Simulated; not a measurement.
# Timings for CBrClSi: PBE, CCSD(T) and more

CBrClSi has 4 atoms, and is taken here as neutral and with spin multiplicity 1. A run at the CCSD(T)/def2-TZVPP level (163 basis functions) needed 69 s, on 2 threads of an Arm Neoverse V1.

Neighbour distances: Si–Br 2.23 Å, C–Cl 1.62 Å, Si–C 1.70 Å. Single points, run with an electronic-structure code. Settings: def2-TZVPP (163 functions). Each one ran with 2 threads of an Arm Neoverse V1.
- PBE-D4: 2.3 s; energy −3361.14658 hartree
- r²SCAN-D4: 6.0 s; energy −3361.80816 hartree
- B3LYP-D4: 3.3 s; energy −3361.96686 hartree
- PBE0-D4: 3.9 s; energy −3361.28395 hartree, HOMO–LUMO gap 2.70 eV
- ωB97M-V: 13 s; energy −3361.70039 hartree
- CCSD(T) (20 frozen orbitals): 69 s; energy −3359.42683 hartree, correlation energy −0.78356 hartree

On like hardware and at like settings, r²SCAN-D4 took about 2.6 times as long as PBE-D4, ωB97M-V about 5.4 times and CCSD(T) about 30 times.

The CCSD(T) run was launched with `dft run in.yaml --threads 2 --pin off --events-out ev --progress --plain --max-ram 4352MiB`.

Each time is the wall time of a single run on a shared host, where other jobs can slow it. The program was a development build of December 2026, and later builds may differ in speed. Unless noted, its times include a search for a lower state from other starts. The results hold for the settings shown, and need not be converged.
